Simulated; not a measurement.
# How long does r²SCAN take for Rb4MgSe4O14?

The system is a periodic cell of composition Rb4MgSe4O14. A run at the r²SCAN level (23 atoms, 5×5×4 k mesh) needed 8.6 min, on 2 threads of an Arm Neoverse V2. Every run below took under ten minutes.

Cell: 23 atoms, space group P1, edges of 7.892, 8.140 and 8.188 Å, angles of 89°, 88.3° and 63.3°, 20.43 Å³ per atom. Single points with forces, stress, populations and field gradients, computed with an electronic-structure code. Settings: a 5×5×4 k mesh; no spin polarisation. Each one ran with 2 threads of an Arm Neoverse V2.
- PBE (plane waves to 420 eV with PAW): 5.0 min; gap 1.26 eV, pressure −0.6 GPa, largest force 0.362 eV/Å
- r²SCAN (plane waves to 500 eV with PAW): 8.6 min; gap 1.73 eV, pressure −3.8 GPa, largest force 1.198 eV/Å

No cost ratio is given, since the runs differ in settings.

The r²SCAN run was launched with `dft run input.yaml --threads 2 --pin off --max-ram 5120MiB --backend cpu --events-out ev --progress --plain --runs-dir out`.

Each time is the wall time of a single run on a host shared with other jobs, which makes it rough. The program was a development build of December 2026, and later builds may differ in speed. Gaps are read on the k mesh, which can miss the band edges. Results belong to these settings; their convergence is not shown here.
